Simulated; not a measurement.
Timings for C7H4O5W: PBE, PBE0 and more

C7H4O5W has 17 atoms, and is taken here with a charge of −1 and with spin multiplicity 2. A run at the PBE0-D4/def2-TZVP level (436 basis functions) finished in 21 s, on one NVIDIA H100 GPU and 2 threads of an AMD EPYC 7R13 (Zen 3). Every run below took under a minute.

Neighbour distances: W–C 2.02 to 2.45 Å, C–O 1.15 Å, C–C 1.39 Å, C–H 1.09 Å. Single points, run with an electronic-structure code. Settings: def2-TZVP (436 functions); unrestricted; no search from other starts; density fitting; core potential. Hardware for each run: one NVIDIA H100 GPU and 2 threads of an AMD EPYC 7R13 (Zen 3).

Method        Energy (hartree)  Wall time  Notes
PBE-D4        −712.14476        12 s       started from an earlier run
r²SCAN-D4     −712.49845        8.5 s      started from an earlier run
HF            −708.42101        5.5 s      started from an earlier run
CAM-B3LYP-D4  −712.44099        9.0 s      started from an earlier run
PBE0-D4       −712.04946        21 s
r²SCANh-D4    −712.41977        10 s       started from an earlier run

No ratio to PBE-D4 is drawn for the higher levels, because of different settings or a start from an earlier run. The highest filled level lies above zero in at least one run, where the extra charge is then held only by the finite basis. ⟨S²⟩ of the unrestricted determinant reaches 0.94, against 0.75 for a pure spin state.

The PBE0-D4 run was launched with:
    dft run in.yaml --threads 2 --pin off --events-out ev --progress --plain --max-ram 32768MiB --backend cuda --devices 0, --max-vram 18GiB

Each time is the wall time of a single run on a shared host, where other jobs can slow it. Other jobs may have used the GPU too. The times of the program are those of a development build of December 2026. The results hold for the settings shown, and need not be converged.
